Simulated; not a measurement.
# How long does CCSD(T) take for CH6FKSi2?

CH6FKSi2 has 11 atoms, and is taken here as neutral and with spin multiplicity 1. A run at the CCSD(T)/def2-SVP level (118 basis functions) finished in 15 s, on 2 threads of an Arm Neoverse V1. Every run below took under a minute.

Neighbour distances include: K–Si 3.20 to 3.53 Å, K–F 2.51 Å, Si–Si 2.34 Å, Si–F 1.72 Å. Single points, computed with an electronic-structure code. Each one ran with 2 threads of an Arm Neoverse V1.

| Method | Basis | Energy (hartree) | Correlation energy (hartree) | HOMO–LUMO gap (eV) | Dipole (D) | Wall time | Notes |
| --- | --- | --- | --- | --- | --- | --- | --- |
| PBE0 | def2-TZVPD (253 functions) | −1320.06944 | – | 3.49 | 8.46 | 15 s | also forces |
| MP2 | def2-TZVPP (263 functions) | −1318.82660 | −0.85131 | – | – | 9.0 s | 17 frozen orbitals |
| CCSD(T) | def2-SVP (118 functions) | −1318.18273 | −0.65682 | – | – | 15 s | 17 frozen orbitals |

No ratio to PBE0/def2-TZVPD is drawn for MP2/def2-TZVPP or CCSD(T)/def2-SVP, since the runs differ in settings.

The CCSD(T)/def2-SVP run was launched with `dft run input.yaml --threads 2 --pin off --max-ram 4350MiB --events-out events.jsonl --progress --plain --runs-dir runs`.

Each time is the wall time of a single run on a host shared with other jobs, which makes it rough. The times of the program are those of a development build of December 2026. Unless noted, its times include a search for a lower state from other starts. Results belong to these settings; their convergence is not shown here.
